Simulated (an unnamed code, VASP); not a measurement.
# How long does HSE06 take for CrSbO2?

The system is a crystal of composition CrSbO2. A run at the HSE06 level (4 atoms, 4×4×4 k mesh) finished in 27 min in VASP, with 4 MPI ranks on an AMD EPYC 7R13 (Zen 3).

Cell: 4 atoms, space group R-3m, edges of 3.222, 3.222 and 5.658 Å, angles of 106.5°, 90° and 120°, 12.01 Å³ per atom. Single point with forces, stress and populations, run with VASP 6.6.1. Settings: plane waves to 520 eV with PAW (Cr_pv, O, Sb); a 4×4×4 k mesh; spin-polarised. HSE06 took 27 min with 4 MPI ranks on an AMD EPYC 7R13 (Zen 3). Result: no gap, pressure 15.9 GPa, largest force 2.348 eV/Å, net moment 3.81 μB.

The forces show that the atoms are well away from equilibrium. The time of HSE06 includes a first step with PBE, which took 11 s. A busy host probably lengthened the run of HSE06.

Another cell: 8 atoms, space group R-3m, edges of 5.375, 5.375 and 5.565 Å, angles of 61.1°, 90° and 60°, 14.45 Å³ per atom. Single point with forces, stress, DOS, Bader charges, populations and fields on a grid, run with the unnamed code. Settings: plane waves to 500 eV with PAW; an 8×8×8 k mesh; no spin polarisation; started from an earlier run. r²SCAN result: no gap, pressure 18.2 GPa, largest force 1.402 eV/Å.

The forces show that the atoms are well away from equilibrium.

Each step of the HSE06 run was launched with `mpirun -np 4 vasp_std > vasp.out`.

Each time is the wall time of a single run on a host shared with other jobs, which makes it rough. The 4×4×4 mesh is coarse, and a denser one would cost more. Results belong to these settings; their convergence is not shown here.
